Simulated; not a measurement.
# How long does r²SCAN take for C4H5BF2?

C4H5BF2 (SMILES CC1=CC1B(F)F) has 12 atoms, and is taken here as neutral and with spin multiplicity 1. A run at the r²SCAN-D4/def2-SVP level (123 basis functions) finished in 2.2 s, on 2 threads of an Intel Xeon at 2.7 GHz. Every run below took under ten seconds.

Neighbour distances: B–F 1.32 to 1.33 Å, C–C 1.29 to 1.54 Å, B–C 1.54 Å, C–H 1.06 to 1.09 Å. Single points, run with an electronic-structure code. Each run used 2 threads of an Intel Xeon at 2.7 GHz.

| Method | Basis | Energy (hartree) | Wall time | Notes |
| --- | --- | --- | --- | --- |
| r²SCAN-D4 | def2-SVP (123 functions) | −379.53493 | 2.2 s | no search from other starts |
| HF | STO-3G (40 functions) | −372.99647 | 0.29 s |  |

No ratio is drawn from the two times, since the runs differ in settings.

The r²SCAN-D4/def2-SVP run was launched with `dft run input.yaml --threads 2 --pin off --max-ram 4350MiB --events-out events.jsonl --progress --plain --runs-dir runs`.

Times are wall-clock times, each measured once on a host shared with other jobs, which makes it rough. The times of the program are those of a development build of December 2026. Unless noted, its times include a search for a lower state from other starts. The results hold for the settings shown, and need not be converged.
